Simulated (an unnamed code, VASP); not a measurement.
How long does HSE06 take for HgSe?

The system is a slab of composition HgSe. A run at the HSE06 level (2 atoms, 6×6×1 k mesh) finished in 25 s in the unnamed code, on one NVIDIA H100 GPU and 2 threads of an AMD EPYC 7R13 (Zen 3).

Cell: 2 atoms, edges of 4.404, 4.404 and 24.600 Å, angles of 90°, 90° and 120°. Single points with forces, stress and bands on a path, run with the unnamed code. Settings: a 6×6×1 k mesh; no spin polarisation.

Method  Basis        Gap (eV)  Largest force (eV/Å)  Wall time  Hardware
PBE     PAW, 420 eV  none      0.026                 5.7 s      2 threads, Arm Neoverse V1
r²SCAN  PAW, 500 eV  0.19      0.002                 9.2 s      2 threads, AMD EPYC 7R13 (Zen 3)
HSE06   PAW, 420 eV  0.67      0.050                 25 s       1 × NVIDIA H100 + 2 threads, AMD EPYC 7R13 (Zen 3)
PBE0    PAW, 420 eV  1.26      0.050                 25 s       1 × NVIDIA H100 + 2 threads, AMD EPYC 7R13 (Zen 3)

No ratio to PBE is drawn for r²SCAN, HSE06 or PBE0, since the runs differ in hardware or settings. HSE06 gives a gap of 0.67 eV where PBE gives none.

Another structure of this composition, at the start: 2 atoms, edges of 4.467, 4.467 and 24.600 Å, angles of 90°, 90° and 120°. Relaxations of the atoms and part of the cell, computed with the unnamed code. Settings: a 6×6×1 k mesh; no spin polarisation. Each run used one NVIDIA H100 GPU and 2 threads of an AMD EPYC 7R13 (Zen 3).

Method  Basis        Gap (eV)  Wall time  Notes
PBEsol  PAW, 420 eV  none      11 s
r²SCAN  PAW, 500 eV  0.19      11 s       also fields on a grid

No cost ratio is given, since the runs differ in settings.

Cell: 2 atoms, edges of 4.404, 4.404 and 24.600 Å, angles of 90°, 90° and 120°. Single points with forces and stress, computed with VASP 6.6.1. Settings: a 6×6×1 k mesh; no spin polarisation.

Method  Basis                 Gap (eV)  Largest force (eV/Å)  Hardware                                 Notes
PBE     PAW (Hg, Se), 400 eV  none      0.045                 1 MPI rank, Intel Xeon (Emerald Rapids)
r²SCAN  PAW (Hg, Se), 440 eV  0.19      0.022                 1 MPI rank, Intel Xeon                   also fields on a grid
HSE06   PAW (Hg, Se), 400 eV  0.68      0.034                 1 MPI rank, Intel Xeon

HSE06 gives a gap of 0.68 eV where PBE gives none.

The starting cell is the same as just above. Relaxation of the atoms and part of the cell, run with the unnamed code. Further output: fields on a grid. Settings: plane waves to 420 eV with PAW; a 6×6×1 k mesh; no spin polarisation. HSE06 took 74 s on one NVIDIA H100 GPU and 2 threads of an AMD EPYC 7R13 (Zen 3). Result: gap 0.60 eV.

Each step of the HSE06 (VASP) run was launched with:
    mpirun -np 1 vasp_std > vasp.out

Times are wall-clock times, each measured once on a host shared with other jobs, which makes it rough. Other jobs may have used the GPU too. The times of the unnamed code are those of a development build of December 2026. Gaps lie between the cell's highest filled and lowest empty level on the k mesh. Results belong to these settings; their convergence is not shown here.
